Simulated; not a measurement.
# What r²SCAN and CCSD(T) cost for C2H6FGaO

C2H6FGaO (SMILES [CH3][Ga]([OH])[CH2]F) has 11 atoms, and is taken here as neutral and with spin multiplicity 1. A run at the CCSD(T)/def2-SVP level (118 basis functions) finished in 18 s, on 2 threads of an Intel Xeon Platinum 8259CL (Cascade Lake). Every run below took under a minute.

Neighbour distances include: Ga–O 1.80 Å, Ga–C 1.97 to 2.01 Å, C–F 1.40 Å, O–H 0.97 Å. Single points, computed with an electronic-structure code. Each one ran with 2 threads of an Intel Xeon Platinum 8259CL (Cascade Lake).

| Method | Basis | Energy (hartree) | Correlation energy (hartree) | Wall time | Notes |
| --- | --- | --- | --- | --- | --- |
| MP2 | def2-TZVPP (256 functions) | −2177.98076 | −1.07347 | 8.1 s | 13 frozen orbitals |
| CCSD(T) | def2-SVP (118 functions) | −2177.27060 | −0.92430 | 18 s | 13 frozen orbitals |

No ratio is drawn from the two times, since the runs differ in settings.

Another geometry was used too. Neighbour distances include: Ga–O 1.73 Å, Ga–C 2.03 to 2.08 Å, C–F 1.40 Å, O–H 0.95 Å. Single point, computed with an electronic-structure code. Settings: def2-SVP (118 functions); no search from other starts. r²SCAN-D4 took 2.3 s on 2 threads of an Intel Xeon Platinum 8259CL (Cascade Lake). Result: energy −2179.17176 hartree, HOMO–LUMO gap 5.24 eV.

The CCSD(T)/def2-SVP run was launched with `dft run input.yaml --threads 2 --pin off --max-ram 5220MiB --events-out events.jsonl --progress --plain --runs-dir runs`.

Times are wall-clock times, each measured once on a shared host, where other jobs can slow it. The times of the program are those of a development build of December 2026. Unless noted, its times include a search for a lower state from other starts. The results hold for the settings shown, and need not be converged.
